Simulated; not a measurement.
# How long does CCSD(T) take for C3H8LiSi?

C3H8LiSi has 13 atoms, and is taken here with a charge of +1 and with spin multiplicity 1. A run at the CCSD(T)/def2-SVP level (109 basis functions) finished in 14 s, on 2 threads of an Arm Neoverse N1. Every run below took under a minute.

Neighbour distances include: Si–C 1.85 to 1.96 Å, Li–Si 2.80 Å, C–C 1.55 Å, Li–C 2.07 Å. Single points, run with an electronic-structure code. Hardware for each run: 2 threads of an Arm Neoverse N1.

| Method | Basis | Energy (hartree) | Correlation energy (hartree) | Wall time | Notes |
| --- | --- | --- | --- | --- | --- |
| MP2 | def2-TZVPP (266 functions) | −415.16852 | −0.67997 | 10 s | 8 frozen orbitals |
| CCSD(T) | def2-SVP (109 functions) | −414.85611 | −0.60623 | 14 s | 8 frozen orbitals |

No ratio is drawn from the two times, since the runs differ in settings.

The CCSD(T)/def2-SVP run was launched with `dft run input.yaml --threads 2 --pin off --max-ram 4350MiB --events-out events.jsonl --progress --plain --runs-dir runs`.

Each time is the wall time of a single run on a shared host, where other jobs can slow it. The times of the program are those of a development build of December 2026. Unless noted, its times include a search for a lower state from other starts. The results hold for the settings shown, and need not be converged.
